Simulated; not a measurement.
# What PBEsol and HSE06 cost for BSi128

The system is a supercell of composition BSi128 with a charge of +1 per cell. A run at the HSE06 level (129 atoms, 1×1×1 shifted k mesh) needed 79 s, on one NVIDIA GB300 GPU and 8 threads of an Arm Neoverse V2. Every run below took under five minutes.

Cell: 129 atoms, edges of 15.366 Å, angles of 60°, 19.89 Å³ per atom. Single point with forces, populations and analysis of states, run with an electronic-structure code. Settings: plane waves to 420 eV with PAW; a 1×1×1 shifted k mesh; no spin polarisation; symmetry off. HSE06 took 79 s on one NVIDIA GB300 GPU and 8 threads of an Arm Neoverse V2. Result: gap 1.15 eV, largest force 0.154 eV/Å.

Starting cell: 129 atoms, edges of 15.366 Å, angles of 60°, 19.89 Å³ per atom. Its atoms' positions may differ from those above. Relaxation of the atoms, run with an electronic-structure code. Further output: populations. Settings: plane waves to 420 eV with PAW; a 1×1×1 shifted k mesh; no spin polarisation; symmetry off. PBEsol took 34 s on one NVIDIA GB300 GPU and 8 threads of an Arm Neoverse V2. Result: gap 0.51 eV.

The HSE06 run was launched with `dft run in.yaml --threads 8 --pin off --max-ram 118750MiB --runs-dir r --events-out ev --progress --plain --backend cuda --devices 0,`.

Times are wall-clock times, each measured once on a host shared with other jobs, which makes it rough. Other jobs may have used the GPU too. The program was a development build of December 2026, and later builds may differ in speed. Gaps lie between the cell's highest filled and lowest empty level on the k mesh. Results belong to these settings; their convergence is not shown here.
